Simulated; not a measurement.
What r²SCAN and CCSD(T) cost for CH4BISi

CH4BISi (SMILES B=C[SiH2]I) has 8 atoms, and is taken here as neutral and with spin multiplicity 1. A run at the CCSD(T)/def2-SVP level (92 basis functions) took 21 s, on 1 thread of an Intel Xeon at 2.5 GHz (Skylake/Cascade Lake). Every run below took under a minute.

Neighbour distances include: Si–I 2.49 Å, Si–C 1.85 Å, B–C 1.38 Å, Si–H 1.49 Å. Single points, run with an electronic-structure code. Settings: core potential. Hardware for each run: 1 thread of an Intel Xeon at 2.5 GHz (Skylake/Cascade Lake).

Method   Basis                       Energy (hartree)  Correlation energy (hartree)  HOMO–LUMO gap (eV)  Dipole (D)  Wall time  Notes
PBE0     def2-TZVPD (212 functions)  −652.38170        –                             5.25                2.62        26 s       also forces
MP2      def2-TZVPP (210 functions)  −651.37005        −0.86924                      –                   –           19 s       11 frozen orbitals
CCSD(T)  def2-SVP (92 functions)     −650.79504        −0.48075                      –                   –           21 s       11 frozen orbitals

No ratio to PBE0/def2-TZVPD is drawn for MP2/def2-TZVPP or CCSD(T)/def2-SVP, since the runs differ in settings.

Another geometry was used too. Neighbour distances include: Si–I 2.49 Å, Si–C 1.87 Å, B–C 1.38 Å, Si–H 1.46 Å. Single point, run with an electronic-structure code. Settings: def2-SVP (92 functions); no search from other starts; core potential. r²SCAN-D4 took 4.5 s on 1 thread of an Intel Xeon at 2.5 GHz (Skylake/Cascade Lake). Result: energy −652.43826 hartree.

The CCSD(T)/def2-SVP run was launched with:
    dft run input.yaml --threads 1 --pin off --max-ram 2610MiB --events-out events.jsonl --progress --plain --runs-dir runs

Each time is the wall time of a single run on a host shared with other jobs, which makes it rough. The times of the program are those of a development build of December 2026. Unless noted, its times include a search for a lower state from other starts. Results belong to these settings; their convergence is not shown here.
